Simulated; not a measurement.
# The cost of calculations on GeI2

GeI2 has 3 atoms, and is taken here as neutral and with spin multiplicity 5, which need not be its ground state. A run at the RPA@PBE/def2-TZVP level (148 basis functions) needed 11 s, on 4 threads of an Arm Neoverse V2, building on an earlier run. Every run below took under a minute.

Neighbour distances: Ge–I 2.76 Å. Single points, computed with an electronic-structure code. Settings: unrestricted; no search from other starts. Hardware for each run: 4 threads of an Arm Neoverse V2.

| Method | Basis | Energy (hartree) | Correlation energy (hartree) | Wall time | Notes |
| --- | --- | --- | --- | --- | --- |
| PBE-D4 | def2-TZVP (148 functions) | −2671.99085 | – | 7.0 s | core potential; started from an earlier run |
| r²SCAN-D4 | def2-TZVP (148 functions) | −2672.54503 | – | 21 s | core potential; started from an earlier run |
| HF | STO-3G (72 functions) | −15753.02752 | – | 3.5 s |  |
| HSE06-D4 | def2-TZVP (148 functions) | −2672.07965 | – | 12 s | core potential; started from an earlier run |
| PBE0-D4 | def2-TZVP (148 functions) | −2672.07929 | – | 16 s | core potential; started from an earlier run |
| ωB97X-V | def2-TZVP (148 functions) | −2672.07193 | – | 50 s | core potential; started from an earlier run |
| PBE-QIDH | def2-TZVP (148 functions) | −2671.42920 | – | 21 s | 17 frozen orbitals; core potential; started from an earlier run |
| MP2 | def2-TZVP (148 functions) | −2669.77893 | −1.15304 | 7.0 s | 17 frozen orbitals; core potential; started from an earlier run |
| RPA@PBE | def2-TZVP (148 functions) | −2670.10821 | −1.57301 | 11 s | 17 frozen orbitals; core potential; started from an earlier run |

No ratio to PBE-D4/def2-TZVP is drawn for the higher levels, because of a start from an earlier run.

The RPA@PBE/def2-TZVP run was launched with `dft run in.yaml --threads 4 --pin off --events-out ev --progress --plain --max-ram 3916MiB`.

Times are wall-clock times, each measured once on a shared host, where other jobs can slow it. The times of the program are those of a development build of December 2026. The results hold for the settings shown, and need not be converged.
